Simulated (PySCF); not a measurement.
# C4H9AsBN: results and run times by method

C4H9AsBN (SMILES [BH3-][AsH2+]CC=CC#N) has 16 atoms, and is taken here as neutral and with spin multiplicity 1. A TDDFT calculation at the PBE0/def2-SVPD level (230 basis functions) took 57 s in PySCF, on 1 thread of an Arm Neoverse V1. Every run below took under a minute.

Neighbour distances include: C–As 1.99 Å, B–As 2.06 Å, C–N 1.15 Å, C–C 1.34 to 1.48 Å. TDDFT calculations with polarisability, computed with PySCF 2.14.0 (with in-house routines). Settings: density fitting. Each run used 1 thread of an Arm Neoverse V1.

| Method | Basis | Lowest singlet excitation (eV) | HOMO–LUMO gap (eV) | Wall time | Notes |
| --- | --- | --- | --- | --- | --- |
| PW91 | 3-21G (94 functions) | 4.67 | 4.31 | 15 s | 1 singlet and 5 triplets |
| PBE0 | def2-SVPD (230 functions) | 5.48 | 6.09 | 57 s | 6 singlets and 2 triplets; also fields on a grid |

No cost ratio is given, since the runs differ in settings.

Times are wall-clock times, each measured once on a shared host, where other jobs can slow it. Results belong to these settings; their convergence is not shown here.
